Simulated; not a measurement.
What PBE and B3LYP cost for Si4F2

Si4F2 has 6 atoms, and is taken here with a charge of −1 and with spin multiplicity 2. A run at the B3LYP-D4/def2-TZVPD level (252 basis functions) finished in 14 s, on 4 threads of an Arm Neoverse V1, building on an earlier run. Every run below took under a minute.

Neighbour distances: Si–Si 2.22 to 2.39 Å, Si–F 1.62 to 1.65 Å. Single points, run with an electronic-structure code. Settings: def2-TZVPD (252 functions); unrestricted; no search from other starts. Hardware for each run: 4 threads of an Arm Neoverse V1.

Method    Energy (hartree)  Wall time  Notes
PBE-D4    −1357.11788       7.5 s      started from an earlier run
B3LYP-D4  −1357.94321       14 s       started from an earlier run
PBE0-D4   −1357.19783       17 s

No ratio to PBE-D4 is drawn for B3LYP-D4 or PBE0-D4, because of different settings or a start from an earlier run. The highest filled level lies above zero in at least one run, where the extra charge is then held only by the finite basis.

The B3LYP-D4 run was launched with:
    dft run in.yaml --threads 4 --pin off --events-out ev --progress --plain --max-ram 4787MiB

Times are wall-clock times, each measured once on a shared host, where other jobs can slow it. The program was a development build of December 2026, and later builds may differ in speed. The results hold for the settings shown, and need not be converged.
